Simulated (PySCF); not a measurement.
# C2H6BFN: results and run times by method

C2H6BFN (SMILES NB[CH]CF) has 11 atoms, and is taken here as neutral and with spin multiplicity 2. A run at the TPSSh/cc-pVDZ level (100 basis functions) finished in 48 s in PySCF, on 1 thread of an Arm Neoverse V2.

Neighbour distances include: C–F 1.37 Å, B–N 1.40 Å, C–C 1.48 Å, B–C 1.52 Å. Single points, run with PySCF 2.14.0. Settings: unrestricted.

| Method | Basis | Energy (hartree) | Dipole (D) | Wall time | Hardware |
| --- | --- | --- | --- | --- | --- |
| BP86 | def2-SVP (100 functions) | −259.04854 | 3.12 | 38 s | 1 thread, Arm Neoverse V1 |
| TPSSh | cc-pVDZ (100 functions) | −259.27964 | 3.09 | 48 s | 1 thread, Arm Neoverse V2 |

No ratio is drawn from the two times, since the runs differ in hardware and settings.

The TPSSh/cc-pVDZ run was launched with `OMP_NUM_THREADS=1 python job.py`.

Each time is the wall time of a single run on a shared host, where other jobs can slow it. The results hold for the settings shown, and need not be converged.
